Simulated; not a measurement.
# Ta7GeO20 at 3 levels of theory: results, times and hardware

The system is a supercell of composition Ta7GeO20. A run at the HSE06 level (28 atoms, 1×1×1 shifted k mesh) needed 41 s, on 8 threads of an AMD EPYC 9R45 (Zen 5), building on an earlier run. Every run below took under a minute.

Cell: 28 atoms, edges of 12.505, 6.727 and 13.272 Å, angles of 68.6°, 30.1° and 81.3°, 17.42 Å³ per atom. Single points with forces, run with an electronic-structure code. Settings: a 1×1×1 shifted k mesh; spin-polarised; total moment held. Each one ran with 8 threads of an AMD EPYC 9R45 (Zen 5).

| Method | Basis | Gap (eV) | Largest force (eV/Å) | Net moment (μB) | Wall time | Notes |
| --- | --- | --- | --- | --- | --- | --- |
| PBEsol | PAW (an earlier set), 550 eV | 0.11 | 0.039 | 1.00 | 3.8 s |  |
| r²SCAN | PAW (an earlier set), 500 eV | 0.29 | 0.375 | 1.00 | 6.7 s |  |
| HSE06 | PAW (an earlier set), 420 eV | 1.12 | 0.767 | 1.00 | 41 s | started from an earlier run; also populations, field gradients and analysis of states |

No ratio to PBEsol is drawn for r²SCAN or HSE06, since the runs differ in settings. At one k point in this cell, the results of HSE06 may be off.

The HSE06 run was launched with `dft run input.yaml --threads 8 --pin off --max-ram 19783MiB --backend cpu --events-out ev --progress --plain --runs-dir out`.

Times are wall-clock times, each measured once on a host shared with other jobs, which makes it rough. The times of the program are those of a development build of December 2026. With spin, its times can include a search for a lower state. Gaps lie between the cell's highest filled and lowest empty level on the k mesh. The 1×1×1 mesh is coarse, and a denser one would cost more. Results belong to these settings; their convergence is not shown here.
